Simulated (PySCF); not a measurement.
C7H11N at 2 levels of theory: results, times and hardware

C7H11N (SMILES C=CC1CC=NCC1) has 19 atoms, and is taken here as neutral and with spin multiplicity 1. An NMR calculation at the PBE0/pcSseg-1 level (191 basis functions) took 26 s in PySCF, on 1 thread of an Intel Xeon Platinum 8488C (Sapphire Rapids). Every run below took under a minute.

Neighbour distances: C–N 1.25 to 1.44 Å, C–C 1.32 to 1.53 Å, C–H 1.08 to 1.10 Å. NMR calculation with field gradients, run with PySCF 2.14.0 (with in-house routines). Settings: pcSseg-1 (191 functions); density fitting. PBE0 took 26 s on 1 thread of an Intel Xeon Platinum 8488C (Sapphire Rapids). Result: mean C shielding 100.6 ppm, mean H shielding 27.97 ppm, HOMO–LUMO gap 6.92 eV.

Neighbour distances: C–N 1.25 to 1.44 Å, C–C 1.32 to 1.53 Å, C–H 1.08 to 1.10 Å. NMR calculation, computed with PySCF 2.14.0 (with in-house routines). Settings: pcSseg-1 (191 functions); density fitting. revPBE took 36 s on 1 thread of an Arm Neoverse V2. Result: mean C shielding 97.4 ppm, mean H shielding 27.99 ppm, HOMO–LUMO gap 4.39 eV.

Each time is the wall time of a single run on a shared host, where other jobs can slow it. Results belong to these settings; their convergence is not shown here.
